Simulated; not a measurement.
# How long does HSE06 take for SnSi31?

The system is a periodic cell of composition SnSi31. A run at the HSE06 level (64 atoms, 1×1×1 k mesh) finished in 17 s, on one NVIDIA GB300 GPU and 8 threads of an Arm Neoverse V2. Every run below took under a minute.

Cell: 64 atoms, space group R-3m, edges of 10.947 Å, angles of 90°, 20.50 Å³ per atom. Single points with forces, populations and analysis of states, run with an electronic-structure code. Settings: a 1×1×1 k mesh; no spin polarisation. Hardware for each run: one NVIDIA GB300 GPU and 8 threads of an Arm Neoverse V2.

| Method | Basis | Gap (eV) | Largest force (eV/Å) | Wall time |
| --- | --- | --- | --- | --- |
| r²SCAN | PAW, 500 eV | 0.76 | 0.040 | 4.4 s |
| HSE06 | PAW, 420 eV | 1.18 | 0.059 | 17 s |

No ratio is drawn from the two times, since the runs differ in settings.

Times are wall-clock times, each measured once on a host shared with other jobs, which makes it rough. Other jobs may have used the GPU too. The program was a development build of December 2026, and later builds may differ in speed. Gaps are read on the k mesh, which can miss the band edges. Results belong to these settings; their convergence is not shown here.
